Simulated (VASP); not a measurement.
# What LDA and r²SCAN cost for CeSe

The system is a crystal of composition CeSe. A run at the r²SCAN+U level (2 atoms, 5×5×5 k mesh) finished in 1.7 min in VASP, with 1 MPI rank on an Intel Xeon Platinum 8488C (Sapphire Rapids). Every run below took under five minutes.

Cell: 2 atoms, space group Pm-3m, edges of 3.583 Å, angles of 90°, 23.00 Å³ per atom. Single points, run with VASP 6.6.1. Settings: a 5×5×5 k mesh.

| Method | Basis | Gap (eV) | Pressure (GPa) | Net moment (μB) | Wall time | Hardware | Notes |
| --- | --- | --- | --- | --- | --- | --- | --- |
| LDA+U | PAW (Ce, Se), 500 eV | none | −4.3 | – | 9.9 s | 1 MPI rank, AMD EPYC 7R13 (Zen 3) | U = 1 eV on Ce; no spin polarisation |
| r²SCAN+U | PAW (Ce, Se), 800 eV | none | 6.9 | 1.86 | 1.7 min | 1 MPI rank, Intel Xeon Platinum 8488C (Sapphire Rapids) | U = 4 eV on Ce; spin-polarised; also populations and fields on a grid |

No ratio is drawn from the two times, since the runs differ in hardware and settings. The time of r²SCAN+U includes a first step with PBE, which took 35 s.

Each step of the r²SCAN+U run was launched with `mpirun -np 1 vasp_std > vasp.out`.

Each time is the wall time of a single run on a host shared with other jobs, which makes it rough. Some runs may not have reached the lowest state. The results hold for the settings shown, and need not be converged.
